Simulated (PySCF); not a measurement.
# The cost of calculations on C7H11BF2

C7H11BF2 (SMILES FB(F)C1CCC2(CC2)C1) has 21 atoms, and is taken here as neutral and with spin multiplicity 1. An NMR calculation at the PBE0/pcSseg-1 level (225 basis functions) needed 60 s in PySCF, on 1 thread of an Intel Xeon Platinum 8259CL (Cascade Lake).

Neighbour distances: B–F 1.32 Å, C–C 1.50 to 1.54 Å, B–C 1.56 Å, C–H 1.09 to 1.10 Å. NMR calculation, run with PySCF 2.14.0 (with in-house routines). Settings: pcSseg-1 (225 functions); density fitting; continuum solvent, water. PBE0 took 60 s on 1 thread of an Intel Xeon Platinum 8259CL (Cascade Lake). Result: mean C shielding 156.0 ppm, mean H shielding 30.01 ppm, HOMO–LUMO gap 7.80 eV.

Another geometry was used too. Neighbour distances: B–F 1.33 Å, C–C 1.50 to 1.54 Å, B–C 1.56 Å, C–H 1.09 to 1.10 Å. Single point, run with PySCF 2.14.0 (with in-house routines). Settings: ma-def2-SVP (235 functions); density fitting; continuum solvent, methanol. ωB97X-D3(BJ) took 20 s on 1 thread of an Arm Neoverse V1. Result: energy −497.85620 hartree, HOMO–LUMO gap 11.21 eV, dipole 2.06 D.

Each time is the wall time of a single run on a shared host, where other jobs can slow it. Results belong to these settings; their convergence is not shown here.
